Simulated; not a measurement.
# The cost of calculations on CH5AlO3

CH5AlO3 has 10 atoms, and is taken here with a charge of +1 and with spin multiplicity 2. A run at the PBE-QIDH/6-31++G** level (124 basis functions) finished in 8.5 s, on 4 threads of an Arm Neoverse V1. Every run below took under five minutes.

Neighbour distances: Al–O 1.68 to 1.69 Å, C–O 1.40 Å, O–H 0.96 Å, C–H 1.10 Å. Single points, run with an electronic-structure code. Each one ran with 4 threads of an Arm Neoverse V1.

| Method | Basis | Energy (hartree) | Wall time | Notes |
| --- | --- | --- | --- | --- |
| BLYP-D4 | 6-31G (59 functions) | −508.83144 | 6.0 s | restricted open-shell |
| B97 | def2-SVPD (153 functions) | −508.61026 | 89 s | restricted open-shell; also forces |
| PBE-QIDH | 6-31++G** (124 functions) | −508.38011 | 8.5 s | 9 frozen orbitals; unrestricted |

No ratio to BLYP-D4/6-31G is drawn for B97/def2-SVPD or PBE-QIDH/6-31++G**, since the runs differ in settings.

The PBE-QIDH/6-31++G** run was launched with `dft run in.yaml --threads 4 --pin off --events-out ev --progress --plain --max-ram 10444MiB`.

Each time is the wall time of a single run on a shared host, where other jobs can slow it. The program was a development build of December 2026, and later builds may differ in speed. Unless noted, its times include a search for a lower state from other starts. The results hold for the settings shown, and need not be converged.
